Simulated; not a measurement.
Na6La: results and run times by method

Na6La has 7 atoms, and is taken here with a charge of −1 and with spin multiplicity 1. A run at the CCSD(T)/def2-SVPD level (143 basis functions) finished in 2.2 min, on 4 threads of an Arm Neoverse V2, building on an earlier run.

Neighbour distances: Na–La 3.63 to 3.96 Å, Na–Na 3.43 to 3.80 Å. Single points, run with an electronic-structure code. Settings: no search from other starts; core potential; started from an earlier run. Hardware for each run: 4 threads of an Arm Neoverse V2.

Method      Basis                       Energy (hartree)  Correlation energy (hartree)  HOMO–LUMO gap (eV)  Wall time  Notes
BLYP-D4     def2-TZVPD (253 functions)  −1005.32672       –                             0.22                8.5 s
revPBE-D4   def2-TZVPD (253 functions)  −1005.16849       –                             0.22                9.0 s
r²SCAN-D4   def2-TZVPD (253 functions)  −1005.16804       –                             0.32                18 s
PBE0-D4     def2-TZVPD (253 functions)  −1004.74800       –                             1.13                15 s
r²SCAN0-D4  def2-TZVPD (253 functions)  −1005.09475       –                             1.18                26 s
MP2         def2-TZVPD (253 functions)  −1003.57114       −1.34464                      –                   37 s       6 frozen orbitals
CCSD(T)     def2-SVPD (143 functions)   −1002.22347       −0.35190                      –                   2.2 min    6 frozen orbitals

No ratio to BLYP-D4/def2-TZVPD is drawn for the higher levels, because of different settings or a start from an earlier run. The highest filled level lies above zero in at least one run, where the extra charge is then held only by the finite basis.

The CCSD(T)/def2-SVPD run was launched with:
    dft run in.yaml --threads 4 --pin off --events-out ev --progress --plain --max-ram 4787MiB

Times are wall-clock times, each measured once on a shared host, where other jobs can slow it. The times of the program are those of a development build of December 2026. Results belong to these settings; their convergence is not shown here.
